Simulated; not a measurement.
# How long does PBE0 take for CH3B2I?

CH3B2I (SMILES IB1BC1) has 7 atoms, and is taken here as neutral and with spin multiplicity 1. A geometry optimisation at the PBE0-D4/def2-TZVP level (161 basis functions) needed 20 s, on 2 threads of an Arm Neoverse V2. Every run below took under a minute.

Neighbour distances at the start include: B–I 2.11 Å, B–C 1.48 to 1.62 Å, B–B 1.56 Å, C–H 1.10 to 1.16 Å. Geometry optimisation, computed with an electronic-structure code. Settings: def2-TZVP (161 functions); core potential. PBE0-D4 took 20 s on 2 threads of an Arm Neoverse V2. Result: energy −387.19050 hartree, dipole 2.99 D.

Neighbour distances at the start include: B–I 2.18 Å, B–C 1.49 to 1.59 Å, B–B 1.72 Å, C–H 1.11 Å. Geometry optimisation, run with an electronic-structure code. Settings: def2-SVP (83 functions); core potential. PBE-D4 took 19 s on 2 threads of an Arm Neoverse V2. Result: energy −387.04313 hartree, dipole 2.93 D.

The PBE0-D4/def2-TZVP run was launched with `dft run in.yaml --threads 2 --pin off --events-out ev --progress --plain --max-ram 4352MiB`.

Each time is the wall time of a single run on a shared host, where other jobs can slow it. The times of the program are those of a development build of December 2026. Unless noted, its times include a search for a lower state from other starts. The results hold for the settings shown, and need not be converged.
